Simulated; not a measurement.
# What PBE and RPA@PBE cost for B8SiH10

B8SiH10 has 19 atoms, and is taken here with a charge of −2 and with spin multiplicity 1. A run at the RPA@PBE/def2-SVPD level (264 basis functions) finished in 10 s, on 4 threads of an Intel Xeon Platinum 8488C (Sapphire Rapids), building on an earlier run.

Neighbour distances: B–Si 1.97 Å, B–B 1.62 to 1.90 Å, Si–H 1.53 Å, B–H 1.22 to 1.23 Å. Single points, computed with an electronic-structure code. Settings: no search from other starts; started from an earlier run. Each one ran with 4 threads of an Intel Xeon Platinum 8488C (Sapphire Rapids).

| Method | Basis | Energy (hartree) | Correlation energy (hartree) | HOMO–LUMO gap (eV) | Wall time | Notes |
| --- | --- | --- | --- | --- | --- | --- |
| LDA | def2-TZVPD (429 functions) | −490.99700 | – | 1.99 | 4.7 s |  |
| PBE-D4 | def2-TZVPD (429 functions) | −493.97501 | – | 1.82 | 8.5 s | also forces |
| r²SCAN-D4 | def2-TZVPD (429 functions) | −494.28597 | – | 2.57 | 11 s |  |
| BHLYP-D4 | def2-TZVPD (429 functions) | −494.31856 | – | 4.17 | 14 s |  |
| PBE0-D4 | def2-TZVPD (429 functions) | −494.06123 | – | 3.10 | 13 s |  |
| PBE-QIDH | def2-TZVPD (429 functions) | −493.91162 | – | – | 28 s | 13 frozen orbitals |
| MP2 | def2-SVPD (264 functions) | −492.86566 | −0.95137 | – | 6.5 s | 13 frozen orbitals |
| RPA@PBE | def2-SVPD (264 functions) | −493.45138 | −1.59685 | – | 10 s | 13 frozen orbitals |

No ratio to PBE-D4/def2-TZVPD is drawn for the higher levels, since the runs differ in settings. The highest filled level lies above zero in at least one run, where the extra charge is then held only by the finite basis.

The RPA@PBE/def2-SVPD run was launched with `dft run in.yaml --threads 4 --pin off --events-out ev --progress --plain --max-ram 4787MiB`.

Each time is the wall time of a single run on a shared host, where other jobs can slow it. The program was a development build of December 2026, and later builds may differ in speed. Results belong to these settings; their convergence is not shown here.
